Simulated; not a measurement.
# What PBE and r²SCAN cost for Bi2TeO4

The system is a crystal of composition Bi2TeO4. A run at the r²SCAN level (7 atoms, 10×10×10 k mesh) took 28 s, on 1 thread of an Intel Xeon 6975P-C (Granite Rapids).

Cell: 7 atoms, space group I4/mmm, edges of 6.954 Å, angles of 144.3°, 144.3° and 51.4°, 16.25 Å³ per atom. Single points with forces and stress, run with an electronic-structure code. Settings: a 10×10×10 k mesh; no spin polarisation. Each one ran with 1 thread of an Intel Xeon 6975P-C (Granite Rapids).
- PBE (plane waves to 420 eV with PAW; also bands on a path, DOS, Bader charges, populations and fields on a grid): 87 s; no gap, pressure 0.0 GPa, largest force 0.007 eV/Å
- r²SCAN (plane waves to 500 eV with PAW): 28 s; no gap, pressure −3.9 GPa, largest force 0.147 eV/Å

No ratio is drawn from the two times, since the runs differ in settings.

The r²SCAN run was launched with `dft run input.yaml --threads 1 --pin off --max-ram 2560MiB --backend cpu --events-out ev --progress --plain --runs-dir out`.

Each time is the wall time of a single run on a host shared with other jobs, which makes it rough. The times of the program are those of a development build of December 2026. Results belong to these settings; their convergence is not shown here.
